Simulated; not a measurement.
# What PBE and B3LYP cost for C2H11OPSi2

C2H11OPSi2 (SMILES OC[SiH](P)C[SiH3]) has 17 atoms, and is taken here as neutral and with spin multiplicity 1. A geometry optimisation at the B3LYP/STO-3G level (53 basis functions) finished in 77 s, on 1 thread of an Arm Neoverse V1. Every run below took under five minutes.

Neighbour distances at the start include: Si–P 2.27 Å, Si–C 1.84 to 1.87 Å, C–O 1.39 Å, P–H 1.35 to 1.45 Å. Geometry optimisations, computed with an electronic-structure code.

| Method | Basis | Energy (hartree) | Dipole (D) | Wall time | Hardware | Notes |
| --- | --- | --- | --- | --- | --- | --- |
| PBE | 6-31G* (124 functions) | −1077.66081 | 1.55 | 90 s | 2 threads, Arm Neoverse N1 |  |
| B3LYP | STO-3G (53 functions) | −1065.85259 | 1.62 | 77 s | 1 thread, Arm Neoverse V1 | no search from other starts |

No ratio is drawn from the two times, since the runs differ in hardware and settings.

The B3LYP/STO-3G run was launched with `dft run input.yaml --threads 1 --pin off --max-ram 2048MiB --backend cpu --events-out ev --progress --plain --runs-dir out`.

Times are wall-clock times, each measured once on a shared host, where other jobs can slow it. The times of the program are those of a development build of December 2026. Unless noted, its times include a search for a lower state from other starts. Results belong to these settings; their convergence is not shown here.
